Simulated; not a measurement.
# Ta2H4O7 at 3 levels of theory: results, times and hardware

Ta2H4O7 has 13 atoms, and is taken here with a charge of +1 and with spin multiplicity 2. A run at the PBE0-D4/def2-TZVP level (321 basis functions) took 70 s, on 4 threads of an Arm Neoverse V1. Every run below took under five minutes.

Neighbour distances: Ta–Ta 3.82 Å, Ta–O 1.74 to 1.94 Å, O–H 0.97 Å. Single points, run with an electronic-structure code. Settings: def2-TZVP (321 functions); unrestricted; no search from other starts; core potential. Each one ran with 4 threads of an Arm Neoverse V1.

| Method | Energy (hartree) | Wall time | Notes |
| --- | --- | --- | --- |
| PBE-D4 | −642.96208 | 16 s | started from an earlier run |
| LC-ωPBE | −643.07228 | 37 s | started from an earlier run |
| PBE0-D4 | −642.80173 | 70 s |  |

No ratio to PBE-D4 is drawn for LC-ωPBE or PBE0-D4, because of different settings or a start from an earlier run.

The PBE0-D4 run was launched with `dft run in.yaml --threads 4 --pin off --events-out ev --progress --plain --max-ram 8704MiB`.

Each time is the wall time of a single run on a host shared with other jobs, which makes it rough. The times of the program are those of a development build of December 2026. The results hold for the settings shown, and need not be converged.
